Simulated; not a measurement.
The cost of calculations on C2H3FS

C2H3FS (SMILES FC=CS) has 7 atoms, and is taken here as neutral and with spin multiplicity 1. A run at the CCSD(T)/def2-TZVPP level (177 basis functions) needed 35 s, on 2 threads of an Arm Neoverse V2. Every run below took under a minute.

Neighbour distances include: C–S 1.74 Å, C–F 1.34 Å, C–C 1.32 Å, S–H 1.34 Å. Single points, run with an electronic-structure code. Hardware for each run: 2 threads of an Arm Neoverse V2.

Method      Basis                       Energy (hartree)  Correlation energy (hartree)  HOMO–LUMO gap (eV)  Dipole (D)  Wall time  Notes
LDA         def2-TZVPP (177 functions)  −573.37941        –                             4.56                –           0.90 s
BLYP-D4     def2-TZVPP (177 functions)  −576.07637        –                             4.61                –           1.6 s
B97M-V      def2-TZVPP (177 functions)  −575.97028        –                             5.18                –           6.5 s
r²SCAN-D4   def2-TZVPP (177 functions)  −575.99173        –                             5.05                1.08        3.6 s      also forces
HSE06-D4    def2-TZVPP (177 functions)  −575.76468        –                             5.96                –           2.2 s
PBE0-D4     def2-TZVPP (177 functions)  −575.78070        –                             6.74                –           1.9 s
r²SCAN0-D4  def2-TZVPP (177 functions)  −575.96303        –                             7.00                –           3.7 s
PBE-QIDH    def2-TZVPP (177 functions)  −575.66324        –                             –                   –           3.5 s      8 frozen orbitals
MP2         def2-QZVPP (331 functions)  −575.32671        −0.80469                      –                   –           12 s       8 frozen orbitals
RPA@PBE     def2-TZVPP (177 functions)  −575.64714        −1.19311                      –                   –           3.5 s      8 frozen orbitals
CCSD(T)     def2-TZVPP (177 functions)  −575.31032        −0.80756                      –                   –           35 s       8 frozen orbitals

With matching settings and hardware, PBE-QIDH/def2-TZVPP took about 2.3 times as long as BLYP-D4/def2-TZVPP, RPA@PBE/def2-TZVPP about 2.2 times and CCSD(T)/def2-TZVPP about 23 times. No ratio to BLYP-D4/def2-TZVPP is drawn for r²SCAN-D4/def2-TZVPP or MP2/def2-QZVPP, since the runs differ in settings.

The CCSD(T)/def2-TZVPP run was launched with:
    dft run in.yaml --threads 2 --pin off --events-out ev --progress --plain --max-ram 4352MiB

Each time is the wall time of a single run on a host shared with other jobs, which makes it rough. The times of the program are those of a development build of December 2026. Unless noted, its times include a search for a lower state from other starts. Results belong to these settings; their convergence is not shown here.
